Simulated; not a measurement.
The cost of calculations on CH3F2Si

CH3F2Si (SMILES FC(F)[SiH2+]) has 7 atoms, and is taken here with a charge of +1 and with spin multiplicity 1. A geometry optimisation at the PBE0-D4/def2-TZVP level (148 basis functions) took 77 s, on 2 threads of an Intel Xeon 6975P-C (Granite Rapids). Every run below took under five minutes.

Neighbour distances: Si–C 1.97 Å, C–F 1.35 Å, Si–H 1.46 Å, C–H 1.11 Å. Single points, run with an electronic-structure code. Each one ran with 1 thread of an Arm Neoverse N1.

Method     Basis                    Energy (hartree)  Wall time  Notes
r²SCAN-D4  def2-SVP (75 functions)  −528.29092        2.9 s      no search from other starts
HF         STO-3G (27 functions)    −520.56243        0.24 s

No cost ratio is given, since the runs differ in settings.

Neighbour distances at the start: Si–C 1.97 Å, C–F 1.35 Å, Si–H 1.46 Å, C–H 1.10 Å. Geometry optimisation, computed with an electronic-structure code. Settings: def2-TZVP (148 functions). PBE0-D4 took 77 s on 2 threads of an Intel Xeon 6975P-C (Granite Rapids). Result: energy −528.51273 hartree.

The PBE0-D4/def2-TZVP run was launched with:
    dft run in.yaml --threads 2 --pin off --events-out ev --progress --plain --max-ram 4352MiB

Times are wall-clock times, each measured once on a host shared with other jobs, which makes it rough. The program was a development build of December 2026, and later builds may differ in speed. Unless noted, its times include a search for a lower state from other starts. The results hold for the settings shown, and need not be converged.
